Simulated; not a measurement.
# Mo24HTe48: results and run times by method

The system is a supercell of composition Mo24HTe48 with a charge of +1 per cell. A run at the HSE06 level (73 atoms, 1×1×1 shifted k mesh) needed 38 s, on one NVIDIA H100 GPU and 4 threads of an AMD EPYC 7R13 (Zen 3), building on an earlier run. Every run below took under a minute.

Cell: 73 atoms, edges of 12.031, 12.031 and 13.773 Å, angles of 90°, 90° and 120°, 23.65 Å³ per atom. Single points with forces, computed with an electronic-structure code. Settings: no spin polarisation. Each run used one NVIDIA H100 GPU and 4 threads of an AMD EPYC 7R13 (Zen 3).

| Method | Basis | k mesh | Gap (eV) | Largest force (eV/Å) | Wall time | Notes |
| --- | --- | --- | --- | --- | --- | --- |
| PBE | PAW (an earlier set), 420 eV | 2×2×2 shifted | 0.73 | 0.052 | 18 s | started from an earlier run; also populations and analysis of states |
| r²SCAN | PAW (an earlier set), 500 eV | 2×2×2 shifted | 0.85 | 0.280 | 7.3 s |  |
| HSE06 | PAW (an earlier set), 420 eV | 1×1×1 shifted | 1.38 | 0.544 | 38 s | started from an earlier run; also populations and analysis of states |

No ratio to PBE is drawn for r²SCAN or HSE06, since the runs differ in settings.

Times are wall-clock times, each measured once on a shared host, where other jobs can slow it. Other jobs may have used the GPU too. The program was a development build of December 2026, and later builds may differ in speed. Gaps lie between the cell's highest filled and lowest empty level on the k mesh. The results hold for the settings shown, and need not be converged.
